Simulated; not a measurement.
Timings for Zr31ZnO64: PBEsol and HSE06

The system is a supercell of composition Zr31ZnO64 with a charge of −1 per cell. A run at the HSE06 level (96 atoms, 1×1×1 shifted k mesh) finished in 74 s, on one NVIDIA GB200 GPU and 8 threads of an Arm Neoverse V2. Every run below took under five minutes.

Cell: 96 atoms, edges of 10.256, 10.423 and 10.590 Å, angles of 90°, 99.6° and 90°, 11.63 Å³ per atom. Single point with forces, populations and analysis of states, run with an electronic-structure code. Settings: plane waves to 420 eV with PAW; a 1×1×1 shifted k mesh; spin-polarised; symmetry off. HSE06 took 74 s on one NVIDIA GB200 GPU and 8 threads of an Arm Neoverse V2. Result: gap 0.93 eV, largest force 1.338 eV/Å, net moment 1.00 μB.

The forces show that the atoms are well away from equilibrium.

Starting cell: 96 atoms, edges of 10.256, 10.423 and 10.590 Å, angles of 90°, 99.6° and 90°, 11.63 Å³ per atom. Its atoms' positions may differ from those above. Relaxation of the atoms, computed with an electronic-structure code. Further output: populations. Settings: plane waves to 420 eV with PAW; a 1×1×1 shifted k mesh; spin-polarised; symmetry off. PBEsol took 14 s on one NVIDIA GB200 GPU and 8 threads of an Arm Neoverse V2. Result: gap 0.11 eV, net moment 1.00 μB.

The HSE06 run was launched with:
    dft run in.yaml --threads 8 --pin off --max-ram 118750MiB --runs-dir r --events-out ev --progress --plain --backend cuda --devices 0, --max-vram 170GiB

Each time is the wall time of a single run on a shared host, where other jobs can slow it. Other jobs may have used the GPU too. The program was a development build of December 2026, and later builds may differ in speed. With spin, its times can include a search for a lower state. Gaps lie between the cell's highest filled and lowest empty level on the k mesh. The results hold for the settings shown, and need not be converged.
